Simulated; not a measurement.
MnCoN2: results and run times by method

The system is a crystal of composition MnCoN2. A relaxation of cell and atoms at the r²SCAN level (4 atoms, 18×18×18 k mesh) needed 12 min, on 1 thread of an Arm Neoverse V1.

Starting cell: 4 atoms, space group R3m, edges of 5.193 Å, angles of 33.7°, 9.61 Å³ per atom. Relaxations of cell and atoms, run with an electronic-structure code. Settings: an 18×18×18 k mesh; no spin polarisation.

Method  Basis        Relaxed volume (Å³/atom)  Gap (eV)  Wall time  Hardware
PBE     PAW, 420 eV  9.61                      none      9.4 min    1 thread, Intel Xeon at 2.5 GHz (Skylake/Cascade Lake)
r²SCAN  PAW, 500 eV  9.40                      none      12 min     1 thread, Arm Neoverse V1

No ratio is drawn from the two times, since the runs differ in hardware and settings.

The r²SCAN run was launched with:
    dft run input.yaml --threads 1 --pin off --max-ram 2560MiB --backend cpu --events-out ev --progress --plain --runs-dir out

Each time is the wall time of a single run on a host shared with other jobs, which makes it rough. The program was a development build of December 2026, and later builds may differ in speed. The results hold for the settings shown, and need not be converged.
